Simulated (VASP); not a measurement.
# Zr3N4S at 2 levels of theory: results, times and hardware

The system is a crystal of composition Zr3N4S. A run at the r²SCAN+U level (8 atoms, 8×8×8 k mesh) took 9.9 min in VASP, with 1 MPI rank on an Intel Xeon.

Cell: 8 atoms, space group P-43m, edges of 5.063 Å, angles of 90°, 16.23 Å³ per atom. Single points with forces and stress, run with VASP 6.6.1. Settings: an 8×8×8 k mesh; no spin polarisation.
- PBE (plane waves to 520 eV with PAW (N, S, Zr_sv)): 2.9 min with 1 MPI rank on an AMD EPYC 7R13 (Zen 3); no gap, pressure 0.1 GPa, largest force 0.013 eV/Å
- r²SCAN+U (plane waves to 660 eV with PAW (N, S, Zr_sv); U = 3 eV on Zr; also fields on a grid): 9.9 min with 1 MPI rank on an Intel Xeon; no gap, pressure 4.4 GPa, largest force 0.057 eV/Å

No ratio is drawn from the two times, since the runs differ in hardware and settings. The time of r²SCAN+U includes a first step with PBE, which took 3.1 min.

Each step of the r²SCAN+U run was launched with `mpirun -np 1 vasp_std > vasp.out`.

Times are wall-clock times, each measured once on a host shared with other jobs, which makes it rough. Results belong to these settings; their convergence is not shown here.
